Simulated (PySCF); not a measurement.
Timings for C8H5NO: KT3, PBE0 and more

C8H5NO (SMILES N#Cc1ccc(C=O)cc1) has 15 atoms, and is taken here as neutral and with spin multiplicity 1. An NMR calculation at the PBE0/pcSseg-2 level (430 basis functions) finished in 3.5 min in PySCF, on 2 threads of an Intel Xeon at 2.5 GHz. Every run below took under five minutes.

Neighbour distances: C–O 1.20 Å, C–N 1.15 Å, C–C 1.38 to 1.48 Å, C–H 1.08 to 1.11 Å. NMR calculations, computed with PySCF 2.14.0 (with in-house routines). Settings: pcSseg-2 (430 functions); density fitting. Each run used 2 threads of an Intel Xeon at 2.5 GHz.

Method   Mean C shielding (ppm)  Mean H shielding (ppm)  HOMO–LUMO gap (eV)  Wall time  Notes
KT3      48.9                    23.25                   3.02                3.9 min
B97-2    41.9                    23.03                   4.94                2.9 min
PBE0     39.5                    22.85                   5.27                3.5 min    also field gradients
ωB97X-D  38.1                    22.94                   8.81                3.9 min

At the same numerical settings on the same kind of machine, ωB97X-D took about as long as KT3. No ratio to KT3 is drawn for PBE0, since the runs differ in settings.

Times are wall-clock times, each measured once on a host shared with other jobs, which makes it rough. The results hold for the settings shown, and need not be converged.
